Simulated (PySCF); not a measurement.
# C4H10N2: results and run times by method

C4H10N2 (SMILES CNNC1CC1) has 16 atoms, and is taken here as neutral and with spin multiplicity 1. An NMR calculation at the PBE0/pcSseg-1 level (152 basis functions) took 16 s in PySCF, on 1 thread of an Intel Xeon Platinum 8375C (Ice Lake). Every run below took under five minutes.

Neighbour distances include: N–N 1.42 Å, C–N 1.43 to 1.45 Å, C–C 1.50 Å, N–H 1.02 to 1.03 Å. NMR calculations with field gradients, run with PySCF 2.14.0 (with in-house routines). Settings: density fitting. Hardware for each run: 1 thread of an Intel Xeon Platinum 8375C (Ice Lake).
- BP86 (ANO-RCC-VDZP, 134 functions): 70 s; mean C shielding 164.2 ppm, mean H shielding 29.94 ppm, HOMO–LUMO gap 5.03 eV
- PBE0 (pcSseg-1, 152 functions): 16 s; mean C shielding 164.1 ppm, mean H shielding 29.98 ppm, HOMO–LUMO gap 7.99 eV

No cost ratio is given, since the runs differ in settings.

Times are wall-clock times, each measured once on a host shared with other jobs, which makes it rough. Results belong to these settings; their convergence is not shown here.
